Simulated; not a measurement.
# How long does r²SCAN take for YPO4?

The system is a crystal of composition YPO4. A run at the r²SCAN level (6 atoms, 8×8×8 k mesh) needed 44 s, on 1 thread of an Arm Neoverse N1. Every run below took under five minutes.

Cell: 6 atoms, space group I-42m, edges of 4.605 Å, angles of 115.5°, 115.5° and 98°, 12.17 Å³ per atom. Single points with forces and stress, computed with an electronic-structure code. Settings: an 8×8×8 k mesh; no spin polarisation. Hardware for each run: 1 thread of an Arm Neoverse N1.

| Method | Basis | Gap (eV) | Pressure (GPa) | Largest force (eV/Å) | Wall time | Notes |
| --- | --- | --- | --- | --- | --- | --- |
| PBE | PAW, 420 eV | 4.85 | 0.0 | 0.005 | 3.4 min | also bands on a path, DOS, Bader charges, populations and fields on a grid |
| r²SCAN | PAW, 500 eV | 5.48 | −5.1 | 0.578 | 44 s |  |

No cost ratio is given, since the runs differ in settings.

The r²SCAN run was launched with `dft run input.yaml --threads 1 --pin off --max-ram 2560MiB --backend cpu --events-out ev --progress --plain --runs-dir out`.

Times are wall-clock times, each measured once on a shared host, where other jobs can slow it. The times of the program are those of a development build of December 2026. Gaps are read on the k mesh, which can miss the band edges. The results hold for the settings shown, and need not be converged.
